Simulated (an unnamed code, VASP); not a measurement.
# Timings for BeHf3: PBE, HSE06 and more

The system is a crystal of composition BeHf3. A run at the HSE06 level (4 atoms, 5×5×5 k mesh) took 2.1 min in the unnamed code, on 2 threads of an Arm Neoverse N1.

Cell: 4 atoms, space group I4/mmm, edges of 5.263 Å, angles of 133.2°, 133.2° and 68.4°, 19.05 Å³ per atom. Single points with forces and stress, run with the unnamed code. Settings: no spin polarisation.

| Method | Basis | k mesh | Gap (eV) | Pressure (GPa) | Wall time | Hardware | Notes |
| --- | --- | --- | --- | --- | --- | --- | --- |
| PBE | PAW, 420 eV | 9×9×9 | none | 0.0 | 19 s | 2 threads, Arm Neoverse V2 | also bands on a path and band characters |
| r²SCAN | PAW, 500 eV | 5×5×5 | none | −1.3 | 24 s | 2 threads, Arm Neoverse N1 | also DOS |
| HSE06 | PAW, 420 eV | 5×5×5 | none | 0.2 | 2.1 min | 2 threads, Arm Neoverse N1 | also DOS and fields on a grid |
| PBE0 | PAW, 420 eV | 5×5×5 | none | 0.2 | 2.4 min | 2 threads, Arm Neoverse N1 | also DOS |

No ratio to PBE is drawn for r²SCAN, HSE06 or PBE0, since the runs differ in hardware and settings.

The starting cell is the same as above. Relaxations of cell and atoms, run with VASP 6.6.1. Settings: plane waves to 600 eV with PAW (Be, Hf_pv); no spin polarisation.

| Method | k mesh | Relaxed volume (Å³/atom) | Gap (eV) |
| --- | --- | --- | --- |
| PBE | 16×16×16 | 18.99 | none |
| r²SCAN-D3(BJ) | 9×9×9 | 18.45 | none |

The HSE06 run was launched with `dft run input.yaml --threads 2 --pin off --max-ram 5632MiB --backend cpu --events-out ev --progress --plain --runs-dir out`.

Times are wall-clock times, each measured once on a host shared with other jobs, which makes it rough. The times of the unnamed code are those of a development build of December 2026. The results hold for the settings shown, and need not be converged.
